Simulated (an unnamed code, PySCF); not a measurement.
# How long does CCSD(T) take for C3H4Cl2?

C3H4Cl2 (SMILES ClC1(Cl)CC1) has 9 atoms, and is taken here as neutral and with spin multiplicity 1. A run at the CCSD(T)/def2-TZVPP level (233 basis functions) needed 76 s in the unnamed code, on 4 threads of an Arm Neoverse V2.

Neighbour distances: C–Cl 1.75 Å, C–C 1.49 to 1.51 Å, C–H 1.08 Å. Single points, computed with the unnamed code. Each run used 4 threads of an Arm Neoverse V2.

| Method | Basis | Energy (hartree) | Correlation energy (hartree) | HOMO–LUMO gap (eV) | Dipole (D) | Wall time | Notes |
| --- | --- | --- | --- | --- | --- | --- | --- |
| PBE-D4 | def2-TZVPP (233 functions) | −1036.63799 | – | 5.66 | 2.03 | 1.8 s | also forces |
| r²SCAN-D4 | def2-TZVPP (233 functions) | −1037.03018 | – | 6.12 | 2.17 | 3.4 s | also forces |
| B3LYP-D4 | def2-TZVPP (233 functions) | −1037.20146 | – | 7.61 | 2.09 | 3.6 s | also forces |
| PBE0-D4 | def2-TZVPP (233 functions) | −1036.72533 | – | 8.12 | – | 2.1 s |  |
| ωB97X-V | def2-TZVPP (233 functions) | −1036.99416 | – | 12.87 | – | 5.5 s |  |
| B2PLYP | def2-TZVPP (233 functions) | −1036.78918 | – | – | – | 4.0 s | 13 frozen orbitals |
| MP2 | def2-QZVPP (431 functions) | −1035.93468 | −0.95013 | – | – | 13 s | 13 frozen orbitals |
| CCSD(T) | def2-TZVPP (233 functions) | −1035.92282 | −0.96893 | – | – | 76 s | 13 frozen orbitals |

At the same numerical settings on the same kind of machine, r²SCAN-D4/def2-TZVPP took about 1.9 times as long as PBE-D4/def2-TZVPP, and B3LYP-D4/def2-TZVPP about 2.0 times. No ratio to PBE-D4/def2-TZVPP is drawn for the other higher levels, since the runs differ in settings.

Neighbour distances: C–Cl 1.75 Å, C–C 1.49 to 1.51 Å, C–H 1.08 Å. NMR calculations, computed with PySCF 2.14.0 (with in-house routines). Settings: pcSseg-2 (250 functions); density fitting. Hardware for each run: 1 thread of an Arm Neoverse V1.

| Method | Mean C shielding (ppm) | Mean H shielding (ppm) | HOMO–LUMO gap (eV) |
| --- | --- | --- | --- |
| KT3 | 141.6 | 30.28 | 5.64 |
| ωB97X-D | 145.9 | 30.37 | 11.82 |

On like hardware and at like settings, ωB97X-D took about as long as KT3.

The CCSD(T)/def2-TZVPP run was launched with `dft run in.yaml --threads 4 --pin off --events-out ev --progress --plain --max-ram 10444MiB`.

Each time is the wall time of a single run on a shared host, where other jobs can slow it. The unnamed code was a development build of December 2026, and later builds may differ in speed. Unless noted, its times include a search for a lower state from other starts. Results belong to these settings; their convergence is not shown here.
